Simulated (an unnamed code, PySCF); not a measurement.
# What r²SCAN cost for C5H12Si

C5H12Si (SMILES C=C(C)CC[SiH3]) has 18 atoms, and is taken here as neutral and with spin multiplicity 1. A run at the r²SCAN-D4/def2-SVP level (148 basis functions) finished in 1.9 s in the unnamed code, on 4 threads of an Arm Neoverse V1.

Neighbour distances: Si–C 1.90 Å, C–C 1.32 to 1.53 Å, Si–H 1.46 to 1.47 Å, C–H 1.08 to 1.10 Å. Single points, run with the unnamed code. Each run used 4 threads of an Arm Neoverse V1.

| Method | Basis | Energy (hartree) | Wall time | Notes |
| --- | --- | --- | --- | --- |
| r²SCAN-D4 | def2-SVP (148 functions) | −486.83243 | 1.9 s | no search from other starts |
| HF | STO-3G (46 functions) | −479.60037 | 0.18 s |  |

No cost ratio is given, since the runs differ in settings.

Neighbour distances: Si–C 1.90 Å, C–C 1.32 to 1.53 Å, Si–H 1.46 to 1.47 Å, C–H 1.08 to 1.10 Å. TDDFT calculation with polarisability, run with PySCF 2.14.0 (with in-house routines). Settings: cc-pVDZ (148 functions); density fitting; BLYP (3 singlets and 2 triplets; Tamm–Dancoff). Result: lowest singlet excitation 6.31 eV, HOMO–LUMO gap 5.53 eV.

The r²SCAN-D4/def2-SVP run was launched with `dft run input.yaml --threads 4 --pin off --max-ram 7830MiB --events-out events.jsonl --progress --plain --runs-dir runs`.

Times are wall-clock times, each measured once on a host shared with other jobs, which makes it rough. The times of the unnamed code are those of a development build of December 2026. Unless noted, its times include a search for a lower state from other starts. The results hold for the settings shown, and need not be converged.
